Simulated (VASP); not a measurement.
# NpGe: results and run times by method

The system is a crystal of composition NpGe. A run at the r²SCAN level (2 atoms, 10×10×10 k mesh) took 12 min in VASP, with 1 MPI rank on an AMD EPYC 7R13 (Zen 3).

Cell: 2 atoms, space group Pm-3m, edges of 3.541 Å, angles of 90°, 22.20 Å³ per atom. Single point with populations, computed with VASP 6.6.1. Settings: plane waves to 800 eV with PAW (Ge_d, Np); a 10×10×10 k mesh; spin-polarised. r²SCAN took 12 min with 1 MPI rank on an AMD EPYC 7R13 (Zen 3). Result: no gap, pressure 0.0 GPa, net moment 3.70 μB.

The time of r²SCAN includes a first step with PBE, which took 2.4 min.

Another cell: 2 atoms, space group Pm-3m, edges of 3.559 Å, angles of 90°, 22.54 Å³ per atom. Single point with populations, run with VASP 6.6.1. Settings: plane waves to 500 eV with PAW (Ge_d, Np); a 10×10×10 k mesh; spin-polarised. PBEsol took 93 s with 1 MPI rank on an AMD EPYC 7R13 (Zen 3). Result: no gap, pressure −8.0 GPa, net moment 4.21 μB.

Each step of the r²SCAN run was launched with `mpirun -np 1 vasp_std > vasp.out`.

Each time is the wall time of a single run on a shared host, where other jobs can slow it. Some runs may not have reached the lowest state. The results hold for the settings shown, and need not be converged.
